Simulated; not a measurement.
# Timings for InAlNH3F: MP2 and CCSD(T)

InAlNH3F has 7 atoms, and is taken here as neutral and with spin multiplicity 2. A run at the CCSD(T)/def2-SVP level (87 basis functions) took 20 s, on 2 threads of an Arm Neoverse V2. Every run below took under a minute.

Neighbour distances include: In–Al 2.87 Å, In–F 2.44 Å, In–N 2.47 Å, Al–F 1.76 Å. Single points, computed with an electronic-structure code. Settings: unrestricted; core potential. Hardware for each run: 2 threads of an Arm Neoverse V2.

| Method | Basis | Energy (hartree) | Correlation energy (hartree) | Wall time | Notes |
| --- | --- | --- | --- | --- | --- |
| MP2 | def2-TZVPP (196 functions) | −587.77139 | −0.81739 | 11 s | 11 frozen orbitals |
| CCSD(T) | def2-SVP (87 functions) | −587.20531 | −0.53419 | 20 s | 11 frozen orbitals |

No cost ratio is given, since the runs differ in settings.

The CCSD(T)/def2-SVP run was launched with `dft run input.yaml --threads 2 --pin off --max-ram 4350MiB --events-out events.jsonl --progress --plain --runs-dir runs`.

Times are wall-clock times, each measured once on a shared host, where other jobs can slow it. The program was a development build of December 2026, and later builds may differ in speed. Unless noted, its times include a search for a lower state from other starts. Results belong to these settings; their convergence is not shown here.
